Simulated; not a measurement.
# How long does PBE0 take for C4H8O2?

C4H8O2 (SMILES COC1(C)CO1) has 14 atoms, and is taken here as neutral and with spin multiplicity 3, which need not be its ground state. A run at the PBE0/def2-SVPD level (190 basis functions) needed 42 s, on 2 threads of an Arm Neoverse V1.

Neighbour distances: C–O 1.39 to 1.44 Å, C–C 1.47 to 1.51 Å, C–H 1.11 Å. Single point, run with an electronic-structure code. Settings: def2-SVPD (190 functions); unrestricted. PBE0 took 42 s on 2 threads of an Arm Neoverse V1. Result: energy −306.80666 hartree.

Another geometry was used too. Neighbour distances: C–O 1.38 to 1.42 Å, C–C 1.47 to 1.51 Å, C–H 1.08 to 1.09 Å. Single point, run with an electronic-structure code. Settings: def2-SVP (124 functions); unrestricted; no search from other starts. r²SCAN-D4 took 7.2 s on 2 threads of an Arm Neoverse V1. Result: energy −306.94171 hartree.

The PBE0/def2-SVPD run was launched with `dft run input.yaml --threads 2 --pin off --max-ram 5220MiB --events-out events.jsonl --progress --plain --runs-dir runs`.

Times are wall-clock times, each measured once on a shared host, where other jobs can slow it. The times of the program are those of a development build of December 2026. Unless noted, its times include a search for a lower state from other starts. Results belong to these settings; their convergence is not shown here.
